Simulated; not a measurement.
# Timings for CH10OSi2: PBE, CCSD(T) and more

CH10OSi2 has 14 atoms, and is taken here as neutral and with spin multiplicity 1. A run at the CCSD(T)/def2-TZVPP level (286 basis functions) took 99 s, on 8 threads of an Arm Neoverse V1. Every run below took under five minutes.

Neighbour distances include: Si–Si 2.34 Å, Si–O 1.86 Å, Si–C 2.23 Å, Si–H 1.49 to 1.52 Å. The geometry comes from a search for a transition state. Single points, computed with an electronic-structure code. Each one ran with 8 threads of an Arm Neoverse V1.

| Method | Basis | Energy (hartree) | Correlation energy (hartree) | HOMO–LUMO gap (eV) | Wall time | Notes |
| --- | --- | --- | --- | --- | --- | --- |
| LDA | def2-TZVPP (286 functions) | −695.02340 | – | – | 0.90 s |  |
| PBE-D4 | def2-TZVPP (286 functions) | −697.88448 | – | – | 1.4 s |  |
| B97M-V | def2-TZVPP (286 functions) | −698.15132 | – | – | 6.0 s |  |
| r²SCAN-D4 | def2-TZVPP (286 functions) | −698.20759 | – | – | 2.7 s |  |
| HF | STO-3G (38 functions) | −688.11643 | – | – | 0.10 s |  |
| B3LYP-D4 | def2-TZVPP (286 functions) | −698.39169 | – | – | 1.8 s |  |
| PBE0-D4 | def2-TZVPP (286 functions) | −697.95056 | – | 6.61 | 2.0 s |  |
| ωB97M-V | def2-TZVPP (286 functions) | −698.20354 | – | – | 5.5 s |  |
| B2PLYP | def2-TZVPP (286 functions) | −697.97812 | – | – | 3.6 s | 12 frozen orbitals |
| MP2 | def2-QZVPP (554 functions) | −697.19261 | −0.78602 | – | 16 s | 12 frozen orbitals |
| RPA@PBE | def2-TZVPP (286 functions) | −697.61049 | −1.28835 | – | 3.4 s | 12 frozen orbitals |
| CCSD(T) | def2-TZVPP (286 functions) | −697.20401 | −0.82126 | – | 99 s | 12 frozen orbitals |

With matching settings and hardware, B2PLYP/def2-TZVPP took about 2.7 times as long as PBE-D4/def2-TZVPP, RPA@PBE/def2-TZVPP about 2.5 times and CCSD(T)/def2-TZVPP about 73 times. No ratio to PBE-D4/def2-TZVPP is drawn for MP2/def2-QZVPP, since the runs differ in settings.

The CCSD(T)/def2-TZVPP run was launched with `dft run in.yaml --threads 8 --pin off --events-out ev --progress --plain --max-ram 19148MiB`.

Times are wall-clock times, each measured once on a shared host, where other jobs can slow it. The times of the program are those of a development build of December 2026. Unless noted, its times include a search for a lower state from other starts. The results hold for the settings shown, and need not be converged.
